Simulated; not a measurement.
Al19: results and run times by method

Al19 has 19 atoms, and is taken here with a charge of +1 and with spin multiplicity 1. A run at the r²SCAN/def2-TZVP level (703 basis functions) took 3.9 min, on 4 threads of an Intel Xeon Platinum 8488C (Sapphire Rapids).

Neighbour distances: Al–Al 2.61 to 2.97 Å. Single points, run with an electronic-structure code. Settings: def2-TZVP (703 functions). Each run used 4 threads of an Intel Xeon Platinum 8488C (Sapphire Rapids).

Method  Energy (hartree)  Wall time
LDA     −4586.77326       1.8 min
PBE     −4603.97689       2.2 min
r²SCAN  −4605.98111       3.9 min

On like hardware and at like settings, r²SCAN took about 1.7 times as long as PBE.

The r²SCAN run was launched with:
    dft run input.yaml --threads 4 --pin off --max-ram 11776MiB --backend cpu --events-out ev --progress --plain --runs-dir out

Each time is the wall time of a single run on a shared host, where other jobs can slow it. The times of the program are those of a development build of December 2026. Unless noted, its times include a search for a lower state from other starts. Results belong to these settings; their convergence is not shown here.
